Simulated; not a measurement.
# What HF and r²SCAN cost for Si2H2OF2

Si2H2OF2 (SMILES O=[SiH][SiH](F)F) has 7 atoms, and is taken here as neutral and with spin multiplicity 1. A run at the r²SCAN-D4/def2-SVP level (88 basis functions) took 2.2 s, on 1 thread of an AMD EPYC 7R43 (Zen 3).

Neighbour distances: Si–Si 2.29 Å, Si–F 1.61 Å, Si–O 1.51 Å, Si–H 1.45 to 1.47 Å. Single points, run with an electronic-structure code. Each run used 1 thread of an AMD EPYC 7R43 (Zen 3).

| Method | Basis | Energy (hartree) | HOMO–LUMO gap (eV) | Wall time | Notes |
| --- | --- | --- | --- | --- | --- |
| r²SCAN-D4 | def2-SVP (88 functions) | −854.61657 | 3.42 | 2.2 s | no search from other starts |
| HF | STO-3G (35 functions) | −842.25125 | – | 0.32 s |  |

No ratio is drawn from the two times, since the runs differ in settings.

The r²SCAN-D4/def2-SVP run was launched with `dft run input.yaml --threads 1 --pin off --max-ram 2610MiB --events-out events.jsonl --progress --plain --runs-dir runs`.

Each time is the wall time of a single run on a host shared with other jobs, which makes it rough. The times of the program are those of a development build of December 2026. Unless noted, its times include a search for a lower state from other starts. The results hold for the settings shown, and need not be converged.
